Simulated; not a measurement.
# In5Sb5H18 at 2 levels of theory: results, times and hardware

In5Sb5H18 has 28 atoms, and is taken here as neutral and with spin multiplicity 3, which need not be its ground state. A run at the PBE0-D4/def2-TZVP level (608 basis functions) took 18 s, on one NVIDIA H100 GPU and 2 threads of an AMD EPYC 7R13 (Zen 3).

Neighbour distances: In–Sb 2.83 to 2.93 Å, Sb–H 1.72 Å, In–H 1.74 Å. Single points, run with an electronic-structure code. Settings: def2-TZVP (608 functions); unrestricted; no search from other starts; density fitting; core potential. Hardware for each run: one NVIDIA H100 GPU and 2 threads of an AMD EPYC 7R13 (Zen 3).

| Method | Energy (hartree) | Wall time | Notes |
| --- | --- | --- | --- |
| PBE-D4 | −2162.69990 | 8.0 s | started from an earlier run |
| PBE0-D4 | −2162.75801 | 18 s |  |

No ratio is drawn from the two times, since the runs differ in settings.

The PBE0-D4 run was launched with `dft run in.yaml --threads 2 --pin off --events-out ev --progress --plain --max-ram 31744MiB --backend cuda --devices 0, --max-vram 18GiB`.

Each time is the wall time of a single run on a shared host, where other jobs can slow it. Other jobs may have used the GPU too. The program was a development build of December 2026, and later builds may differ in speed. The results hold for the settings shown, and need not be converged.
